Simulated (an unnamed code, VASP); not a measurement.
# The cost of calculations on Ir2P

The system is a crystal of composition Ir2P. A run at the B3LYP level (3 atoms, 4×4×4 k mesh) finished in 30 s in the unnamed code, on one NVIDIA H100 GPU and 2 threads of an AMD EPYC 7R13 (Zen 3).

Cell: 3 atoms, space group Fm-3m, edges of 3.914 Å, angles of 60°, 14.13 Å³ per atom. Single points with forces and stress, run with the unnamed code. Settings: no spin polarisation.

| Method | Basis | k mesh | Gap (eV) | Pressure (GPa) | Wall time | Hardware | Notes |
| --- | --- | --- | --- | --- | --- | --- | --- |
| PBE | PAW, 420 eV | 6×6×6 | none | 8.4 | 0.57 s | 2 threads, Arm Neoverse V2 |  |
| r²SCAN | PAW, 500 eV | 5×5×5 | none | 2.5 | 2.2 s | 2 threads, Arm Neoverse N1 |  |
| HF | PAW, 420 eV | 4×4×4 | none | −0.9 | 70 s | 1 × NVIDIA H100 + 2 threads, AMD EPYC 7R13 (Zen 3) |  |
| B3LYP | PAW, 420 eV | 4×4×4 | none | 11.4 | 30 s | 1 × NVIDIA H100 + 2 threads, AMD EPYC 7R13 (Zen 3) |  |
| HSE06 | PAW, 420 eV | 4×4×4 | none | −2.1 | 96 s | 2 threads, Intel Xeon Platinum 8488C (Sapphire Rapids) | also bands on a path |
| PBE0 | PAW, 420 eV | 4×4×4 | none | −2.1 | 10 s | 1 × NVIDIA H100 + 2 threads, AMD EPYC 7R13 (Zen 3) | also fields on a grid |

No ratio to PBE is drawn for the higher levels, since the runs differ in hardware and settings.

The starting cell is the same as above. Relaxations of cell and atoms, run with VASP 6.6.1. Settings: plane waves to 600 eV with PAW (Ir, P); a 14×14×14 k mesh; no spin polarisation. Each one ran with 1 MPI rank on an Intel Xeon 6975P-C (Granite Rapids).

| Method | Relaxed volume (Å³/atom) | Gap (eV) |
| --- | --- | --- |
| PBEsol | 14.17 | none |
| r²SCAN | 14.31 | none |

The cell relaxes to 14.31 Å³ per atom with r²SCAN, against 14.17 with PBEsol.

Each step of the r²SCAN (VASP) run was launched with `mpirun -np 1 vasp_std > vasp.out`.

Each time is the wall time of a single run on a shared host, where other jobs can slow it. Other jobs may have used the GPU too. The times of the unnamed code are those of a development build of December 2026. The 4×4×4 mesh is coarse, and a denser one would cost more. Results belong to these settings; their convergence is not shown here.
